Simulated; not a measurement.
# Timings for AlSi2H2OCl: HF and r²SCAN

AlSi2H2OCl has 7 atoms, and is taken here as neutral and with spin multiplicity 1. A run at the r²SCAN-D4/def2-SVP level (96 basis functions) needed 6.9 s, on 1 thread of an AMD EPYC (Zen 3).

Neighbour distances include: Al–Cl 2.10 Å, Si–Si 2.27 Å, Al–Si 2.49 Å, Si–O 1.51 Å. Single points, run with an electronic-structure code. Hardware for each run: 1 thread of an AMD EPYC (Zen 3).
- r²SCAN-D4 (def2-SVP, 96 functions; no search from other starts): 6.9 s; energy −1357.41063 hartree, HOMO–LUMO gap 1.07 eV
- HF (STO-3G, 43 functions): 0.82 s; energy −1339.73143 hartree

No cost ratio is given, since the runs differ in settings.

The r²SCAN-D4/def2-SVP run was launched with `dft run input.yaml --threads 1 --pin off --max-ram 2610MiB --events-out events.jsonl --progress --plain --runs-dir runs`.

Times are wall-clock times, each measured once on a shared host, where other jobs can slow it. The program was a development build of December 2026, and later builds may differ in speed. Unless noted, its times include a search for a lower state from other starts. The results hold for the settings shown, and need not be converged.
